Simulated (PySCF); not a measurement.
# C6H12O at 2 levels of theory: results, times and hardware

C6H12O (SMILES COC(C)C1CC1) has 19 atoms, and is taken here as neutral and with spin multiplicity 1. An NMR calculation at the PBE0/pcSseg-1 level (179 basis functions) took 42 s in PySCF, on 1 thread of an Arm Neoverse N1. Every run below took under five minutes.

Neighbour distances: C–O 1.40 to 1.42 Å, C–C 1.50 to 1.53 Å, C–H 1.08 to 1.11 Å. NMR calculations with field gradients, run with PySCF 2.14.0 (with in-house routines). Settings: pcSseg-1 (179 functions); density fitting. Each one ran with 1 thread of an Arm Neoverse N1.

| Method | Mean C shielding (ppm) | Mean H shielding (ppm) | HOMO–LUMO gap (eV) | Wall time |
| --- | --- | --- | --- | --- |
| LDA | 147.7 | 29.62 | 6.36 | 63 s |
| PBE0 | 153.9 | 30.15 | 8.86 | 42 s |

No cost ratio is given, since the runs differ in settings.

Times are wall-clock times, each measured once on a host shared with other jobs, which makes it rough. The results hold for the settings shown, and need not be converged.
